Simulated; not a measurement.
# What PBE and CCSD(T) cost for C3H6FeO3P2

C3H6FeO3P2 has 15 atoms, and is taken here as neutral and with spin multiplicity 1. A run at the CCSD(T)/def2-SVP level (181 basis functions) needed 4.7 min, on 4 threads of an Arm Neoverse N1, building on an earlier run. Every run below took under five minutes.

Neighbour distances: Fe–P 2.17 Å, Fe–C 1.77 Å, C–O 1.16 Å, P–H 1.42 Å. Single points, run with an electronic-structure code. Settings: no search from other starts. Each one ran with 4 threads of an Arm Neoverse N1.

| Method | Basis | Energy (hartree) | Correlation energy (hartree) | HOMO–LUMO gap (eV) | Dipole (D) | Wall time | Notes |
| --- | --- | --- | --- | --- | --- | --- | --- |
| LDA | def2-TZVP (341 functions) | −2282.70918 | – | 2.95 | – | 6.0 s | started from an earlier run |
| PBE-D4 | def2-TZVP (341 functions) | −2289.42162 | – | 2.96 | – | 10 s | started from an earlier run |
| r²SCAN-D4 | def2-TZVP (341 functions) | −2290.06571 | – | 3.36 | 0.02 | 23 s | started from an earlier run; also forces |
| HF | STO-3G (72 functions) | −2259.59984 | – | 10.39 | – | 1.8 s |  |
| PBE0-D4 | def2-TZVP (341 functions) | −2289.39481 | – | 5.38 | – | 25 s | started from an earlier run |
| ωB97X-V | def2-TZVP (341 functions) | −2289.87601 | – | 9.77 | – | 48 s | started from an earlier run |
| MP2 | def2-TZVP (341 functions) | −2287.94819 | −2.42769 | – | – | 38 s | 21 frozen orbitals; started from an earlier run |
| RPA@PBE | def2-TZVP (341 functions) | −2288.67098 | −3.35762 | – | – | 34 s | 21 frozen orbitals; started from an earlier run |
| CCSD(T) | def2-SVP (181 functions) | −2286.59098 | −1.89379 | – | – | 4.7 min | 21 frozen orbitals; started from an earlier run |

No ratio to PBE-D4/def2-TZVP is drawn for the higher levels, because of different settings or a start from an earlier run.

The CCSD(T)/def2-SVP run was launched with `dft run in.yaml --threads 4 --pin off --events-out ev --progress --plain --max-ram 8704MiB`.

Each time is the wall time of a single run on a host shared with other jobs, which makes it rough. The times of the program are those of a development build of December 2026. The results hold for the settings shown, and need not be converged.
